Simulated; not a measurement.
# CHGaN at 11 levels of theory: results, times and hardware

CHGaN has 4 atoms, and is taken here as neutral and with spin multiplicity 6, which need not be its ground state. A run at the CCSDT(Q)/cc-pVDZ level (60 basis functions) took 2.2 min, on 1 thread of an AMD EPYC 7B13 (Zen 3). Every run below took under five minutes.

Neighbour distances: Ga–N 1.78 Å, C–N 1.21 Å, C–H 1.09 Å. Single points, run with an electronic-structure code. Settings: cc-pVDZ (60 functions); unrestricted. Each one ran with 1 thread of an AMD EPYC 7B13 (Zen 3).

| Method | Energy (hartree) | Correlation energy (hartree) | Dipole (D) | Wall time | Notes |
| --- | --- | --- | --- | --- | --- |
| PBE | −2017.48938 | – | – | 3.9 s |  |
| B97M-V | −2017.50664 | – | – | 23 s |  |
| r²SCAN | −2017.84707 | – | 1.82 | 12 s | also forces |
| HF | −2015.82867 | – | – | 6.5 s |  |
| B3LYP | −2017.94087 | – | – | 4.1 s |  |
| BHLYP | −2017.82316 | – | – | 4.8 s |  |
| ωB97M-V | −2017.75004 | – | 1.60 | 19 s | also forces |
| B2PLYP | −2017.38329 | – | – | 6.0 s | 16 frozen orbitals |
| RPA@PBE | −2016.22954 | −0.43748 | – | 5.5 s | 16 frozen orbitals |
| CCSD(T) | −2016.10676 | −0.27809 | – | 25 s | 16 frozen orbitals; also forces |
| CCSDT(Q) | −2016.11132 | −0.28264 | – | 2.2 min | 16 frozen orbitals |

No ratio to PBE is drawn for the higher levels, because of different settings or searches for a lower state. CCSDT(Q) lies 4.56 millihartree below CCSD(T).

The CCSDT(Q) run was launched with `dft run in.yaml --threads 1 --pin off --events-out ev --progress --plain --max-ram 2393MiB`.

Each time is the wall time of a single run on a shared host, where other jobs can slow it. The times of the program are those of a development build of December 2026. Unless noted, its times include a search for a lower state from other starts. Results belong to these settings; their convergence is not shown here.
